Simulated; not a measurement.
# K4CaAs2: results and run times by method

The system is a crystal of composition K4CaAs2. A run at the r²SCAN level (7 atoms, 12×12×12 k mesh) finished in 2.0 min, on 1 thread of an Intel Xeon 6975P-C (Granite Rapids).

Cell: 7 atoms, space group R-3m, edges of 9.621 Å, angles of 33.3°, 34.20 Å³ per atom. Single points with forces and stress, run with an electronic-structure code. Settings: a 12×12×12 k mesh; no spin polarisation. Each one ran with 1 thread of an Intel Xeon 6975P-C (Granite Rapids).

| Method | Basis | Gap (eV) | Pressure (GPa) | Largest force (eV/Å) | Wall time | Notes |
| --- | --- | --- | --- | --- | --- | --- |
| PBE | PAW, 420 eV | 0.35 | 0.0 | 0.005 | 4.2 min | also bands on a path, DOS, Bader charges and populations |
| r²SCAN | PAW, 500 eV | 0.76 | −0.6 | 0.026 | 2.0 min |  |

No ratio is drawn from the two times, since the runs differ in settings.

The r²SCAN run was launched with `dft run input.yaml --threads 1 --pin off --max-ram 2560MiB --backend cpu --events-out ev --progress --plain --runs-dir out`.

Each time is the wall time of a single run on a shared host, where other jobs can slow it. The program was a development build of December 2026, and later builds may differ in speed. Gaps are read on the k mesh, which can miss the band edges. Results belong to these settings; their convergence is not shown here.
